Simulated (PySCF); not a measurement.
# C4H7BCl2O: results and run times by method

C4H7BCl2O (SMILES C#C[B-](Cl)(Cl)[O+](C)C) has 15 atoms, and is taken here as neutral and with spin multiplicity 1. A run at the HSE06/ma-def2-SVP level (187 basis functions) finished in 32 s in PySCF, on 1 thread of an Arm Neoverse V1. Every run below took under a minute.

Neighbour distances include: B–Cl 1.83 to 1.85 Å, C–O 1.44 Å, B–O 1.62 Å, C–C 1.22 Å. Single points, computed with PySCF 2.14.0 (with in-house routines). Settings: ma-def2-SVP (187 functions); density fitting. Each one ran with 1 thread of an Arm Neoverse V1.

| Method | Energy (hartree) | HOMO–LUMO gap (eV) | Dipole (D) | Wall time |
| --- | --- | --- | --- | --- |
| HSE06 | −1176.11529 | 6.77 | 5.92 | 32 s |
| ωB97X-D3(BJ) | −1176.80068 | 11.37 | 6.07 | 14 s |

No cost ratio is given, since the runs differ in settings.

Times are wall-clock times, each measured once on a shared host, where other jobs can slow it. The results hold for the settings shown, and need not be converged.
